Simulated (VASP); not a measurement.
The cost of calculations on Rb3Ag

The system is a crystal of composition Rb3Ag. A run at the HSE06 level (8 atoms, 2×2×1 k mesh) took 11 min in VASP, with 1 MPI rank on an AMD EPYC (Zen 5).

Cell: 8 atoms, space group P6_3/mmc, edges of 6.042, 6.042 and 10.673 Å, angles of 90°, 90° and 120°, 42.18 Å³ per atom. Single points with forces and stress, run with VASP 6.6.1. Settings: no spin polarisation.

Method  Basis                    k mesh  Gap (eV)  Pressure (GPa)  Largest force (eV/Å)  Wall time  Hardware
PBE     PAW (Ag, Rb_sv), 500 eV  7×7×3   none      2.9             0.248                 17 min     1 MPI rank, Intel Xeon
HSE06   PAW (Ag, Rb_sv), 400 eV  2×2×1   none      3.1             0.254                 11 min     1 MPI rank, AMD EPYC (Zen 5)

No cost ratio is given, since the runs differ in hardware and settings. The time of HSE06 includes a first step with PBE, which took 33 s.

Each step of the HSE06 run was launched with:
    mpirun -np 1 vasp_std > vasp.out

Each time is the wall time of a single run on a shared host, where other jobs can slow it. The 2×2×1 mesh is coarse, and a denser one would cost more. The results hold for the settings shown, and need not be converged.
